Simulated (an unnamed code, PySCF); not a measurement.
# Timings for C4H10S2: r²SCAN, CCSD(T) and more

C4H10S2 (SMILES CCSCSC) has 16 atoms, and is taken here as neutral and with spin multiplicity 1. A run at the CCSD(T)/def2-SVP level (142 basis functions) needed 22 s in the unnamed code, on 4 threads of an Arm Neoverse V1.

Neighbour distances: C–S 1.82 to 1.83 Å, C–C 1.52 Å, C–H 1.10 Å. Single points, run with the unnamed code. Each run used 4 threads of an Arm Neoverse V1.

| Method | Basis | Energy (hartree) | Correlation energy (hartree) | Wall time | Notes |
| --- | --- | --- | --- | --- | --- |
| MP2 | def2-TZVPP (348 functions) | −953.49325 | −1.06358 | 8.7 s | 14 frozen orbitals |
| CCSD(T) | def2-SVP (142 functions) | −952.93271 | −0.95520 | 22 s | 14 frozen orbitals |

No ratio is drawn from the two times, since the runs differ in settings.

Another geometry was used too. Neighbour distances: C–S 1.81 to 1.82 Å, C–C 1.52 Å, C–H 1.08 to 1.09 Å. NMR calculation, computed with PySCF 2.14.0 (with in-house routines). Settings: pcSseg-1 (166 functions); density fitting; continuum solvent, tetrahydrofuran; B97-2. Result: mean C shielding 153.6 ppm, mean H shielding 29.27 ppm, HOMO–LUMO gap 6.80 eV.

Neighbour distances: C–S 1.81 to 1.82 Å, C–C 1.52 Å, C–H 1.08 to 1.09 Å. Single point, computed with the unnamed code. Settings: def2-SVP (142 functions); no search from other starts. r²SCAN-D4 took 2.0 s on 4 threads of an Arm Neoverse V1. Result: energy −954.30634 hartree.

The CCSD(T)/def2-SVP run was launched with `dft run input.yaml --threads 4 --pin off --max-ram 8700MiB --events-out events.jsonl --progress --plain --runs-dir runs`.

Each time is the wall time of a single run on a shared host, where other jobs can slow it. The times of the unnamed code are those of a development build of December 2026. Unless noted, its times include a search for a lower state from other starts. Results belong to these settings; their convergence is not shown here.
